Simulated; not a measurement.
# How long does CCSD(T) take for C4H9AlCl2O?

C4H9AlCl2O has 17 atoms, and is taken here as neutral and with spin multiplicity 1. A run at the CCSD(T)/def2-TZVPP level (407 basis functions) needed 27 s, on one NVIDIA H100 GPU and 4 threads of an AMD EPYC 7R13 (Zen 3). Every run below took under a minute.

Neighbour distances include: Al–Cl 2.07 to 2.08 Å, Al–O 1.66 Å, C–O 1.42 Å, C–C 1.52 Å. The geometry need not be a minimum. Single points, computed with an electronic-structure code.

| Method | Basis | Energy (hartree) | Correlation energy (hartree) | HOMO–LUMO gap (eV) | Wall time | Hardware | Notes |
| --- | --- | --- | --- | --- | --- | --- | --- |
| LDA | def2-TZVPP (407 functions) | −1390.18469 | – | – | 3.1 s | 1 × NVIDIA H100 + 4 threads, AMD EPYC 7R13 (Zen 3) |  |
| PBE-D4 | def2-TZVPP (407 functions) | −1395.43005 | – | – | 3.1 s | 1 × NVIDIA H100 + 4 threads, AMD EPYC 7R13 (Zen 3) |  |
| B97M-V | def2-TZVPP (407 functions) | −1395.92883 | – | – | 3.4 s | 1 × NVIDIA H100 + 4 threads, AMD EPYC 7R13 (Zen 3) |  |
| r²SCAN-D4 | def2-TZVPP (407 functions) | −1396.02336 | – | – | 3.6 s | 1 × NVIDIA H100 + 4 threads, AMD EPYC 7R13 (Zen 3) |  |
| HF | STO-3G (61 functions) | −1377.14333 | – | – | 0.35 s | 4 threads, AMD EPYC 7R13 (Zen 3) |  |
| B3LYP-D4 | def2-TZVPP (407 functions) | −1396.32041 | – | – | 3.3 s | 1 × NVIDIA H100 + 4 threads, AMD EPYC 7R13 (Zen 3) |  |
| PBE0-D4 | def2-TZVPP (407 functions) | −1395.55762 | – | 7.73 | 3.2 s | 1 × NVIDIA H100 + 4 threads, AMD EPYC 7R13 (Zen 3) |  |
| ωB97M-V | def2-TZVPP (407 functions) | −1396.07261 | – | – | 5.5 s | 1 × NVIDIA H100 + 4 threads, AMD EPYC 7R13 (Zen 3) |  |
| PBE-QIDH | def2-TZVPP (407 functions) | −1395.26605 | – | – | 4.4 s | 1 × NVIDIA H100 + 4 threads, AMD EPYC 7R13 (Zen 3) | 20 frozen orbitals |
| MP2 | def2-QZVPP (765 functions) | −1394.37074 | −1.48943 | – | 10 s | 1 × NVIDIA H100 + 4 threads, AMD EPYC 7R13 (Zen 3) | 20 frozen orbitals |
| RPA@PBE | def2-TZVPP (407 functions) | −1395.01346 | −2.26232 | – | 5.5 s | 1 × NVIDIA H100 + 4 threads, AMD EPYC 7R13 (Zen 3) | 20 frozen orbitals |
| CCSD(T) | def2-TZVPP (407 functions) | −1394.35322 | −1.51529 | – | 27 s | 1 × NVIDIA H100 + 4 threads, AMD EPYC 7R13 (Zen 3) | 20 frozen orbitals |

No ratio to PBE-D4/def2-TZVPP is drawn for the higher levels, because of different settings or a GPU on a shared host.

The CCSD(T)/def2-TZVPP run was launched with `dft run in.yaml --threads 4 --pin off --events-out ev --progress --plain --max-ram 63488MiB --backend cuda --devices 0, --max-vram 37GiB`.

Times are wall-clock times, each measured once on a shared host, where other jobs can slow it. Other jobs may have used the GPU too. The times of the program are those of a development build of December 2026. Unless noted, its times include a search for a lower state from other starts. Results belong to these settings; their convergence is not shown here.
